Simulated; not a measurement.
# The cost of calculations on SnSiH2

SnSiH2 has 4 atoms, and is taken here as neutral and with spin multiplicity 1. A run at the CCSD(T)/def2-TZVPP level (120 basis functions) needed 6.3 s, on 1 thread of an Intel Xeon 6975P-C (Granite Rapids). Every run below took under ten seconds.

Neighbour distances: Sn–Si 2.49 Å, Sn–H 2.02 Å, Si–H 1.63 Å. Single points, run with an electronic-structure code. Settings: core potential. Hardware for each run: 1 thread of an Intel Xeon 6975P-C (Granite Rapids).

| Method | Basis | Energy (hartree) | Correlation energy (hartree) | HOMO–LUMO gap (eV) | Dipole (D) | Wall time | Notes |
| --- | --- | --- | --- | --- | --- | --- | --- |
| PBE0 | def2-TZVPD (117 functions) | −504.83600 | – | 3.30 | 1.97 | 3.6 s | also forces |
| CCSD(T) | def2-TZVPP (120 functions) | −503.85748 | −0.46491 | – | – | 6.3 s | 9 frozen orbitals |

No ratio is drawn from the two times, since the runs differ in settings.

The CCSD(T)/def2-TZVPP run was launched with `dft run input.yaml --threads 1 --pin off --max-ram 2610MiB --events-out events.jsonl --progress --plain --runs-dir runs`.

Each time is the wall time of a single run on a shared host, where other jobs can slow it. The program was a development build of December 2026, and later builds may differ in speed. Unless noted, its times include a search for a lower state from other starts. Results belong to these settings; their convergence is not shown here.
